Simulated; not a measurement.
# How long does HSE06 take for W31S63Br?

The system is a supercell of composition W31S63Br with a charge of −2 per cell. A run at the HSE06 level (95 atoms, 1×1×1 shifted k mesh) finished in 2.3 min, on one NVIDIA H100 GPU and 4 threads of an AMD EPYC 7R13 (Zen 3), building on an earlier run. Every run below took under five minutes.

Cell: 95 atoms, edges of 12.508, 12.508 and 12.165 Å, angles of 90°, 90° and 120°, 17.35 Å³ per atom. Single points with forces, run with an electronic-structure code. Settings: spin-polarised; total moment held. Each one ran with one NVIDIA H100 GPU and 4 threads of an AMD EPYC 7R13 (Zen 3).

| Method | Basis | k mesh | Gap (eV) | Largest force (eV/Å) | Net moment (μB) | Wall time | Notes |
| --- | --- | --- | --- | --- | --- | --- | --- |
| PBE | PAW (an earlier set), 420 eV | 2×2×2 shifted | 0.19 | 0.103 | 1.00 | 47 s | started from an earlier run; also populations, field gradients and analysis of states |
| r²SCAN | PAW (an earlier set), 500 eV | 1×1×1 shifted | 0.34 | 0.305 | 1.00 | 14 s |  |
| HSE06 | PAW (an earlier set), 420 eV | 1×1×1 shifted | – | 0.540 | – | 2.3 min | started from an earlier run; also populations, field gradients and analysis of states |

No ratio to PBE is drawn for r²SCAN or HSE06, since the runs differ in settings. At one k point in this cell, the results of HSE06 may be off.

Times are wall-clock times, each measured once on a shared host, where other jobs can slow it. Other jobs may have used the GPU too. The program was a development build of December 2026, and later builds may differ in speed. With spin, its times can include a search for a lower state. Gaps lie between the cell's highest filled and lowest empty level on the k mesh. The results hold for the settings shown, and need not be converged.
